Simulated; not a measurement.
# Timings for CH3B2Cl: PBE, CCSD(T) and more

CH3B2Cl has 7 atoms, and is taken here as neutral and with spin multiplicity 1. A run at the CCSD(T)/def2-TZVPP level (177 basis functions) took 22 s, on 2 threads of an Intel Xeon Platinum 8488C (Sapphire Rapids).

Neighbour distances: B–Cl 1.74 Å, B–C 1.54 to 1.55 Å, C–H 1.10 Å, B–H 1.19 Å. Single points, run with an electronic-structure code. Settings: def2-TZVPP (177 functions). Each one ran with 2 threads of an Intel Xeon Platinum 8488C (Sapphire Rapids).
- PBE-D4: 1.3 s; energy −549.44342 hartree
- r²SCAN-D4: 2.2 s; energy −549.67769 hartree
- B3LYP-D4: 1.9 s; energy −549.80649 hartree
- PBE0-D4: 1.9 s; energy −549.49920 hartree, HOMO–LUMO gap 4.39 eV
- ωB97M-V: 4.9 s; energy −549.70769 hartree
- CCSD(T) (8 frozen orbitals): 22 s; energy −549.06008 hartree, correlation energy −0.59997 hartree

At the same numerical settings on the same kind of machine, r²SCAN-D4 took about 1.7 times as long as PBE-D4, ωB97M-V about 3.8 times and CCSD(T) about 17 times.

The CCSD(T) run was launched with `dft run in.yaml --threads 2 --pin off --events-out ev --progress --plain --max-ram 4352MiB`.

Each time is the wall time of a single run on a host shared with other jobs, which makes it rough. The times of the program are those of a development build of December 2026. Unless noted, its times include a search for a lower state from other starts. The results hold for the settings shown, and need not be converged.
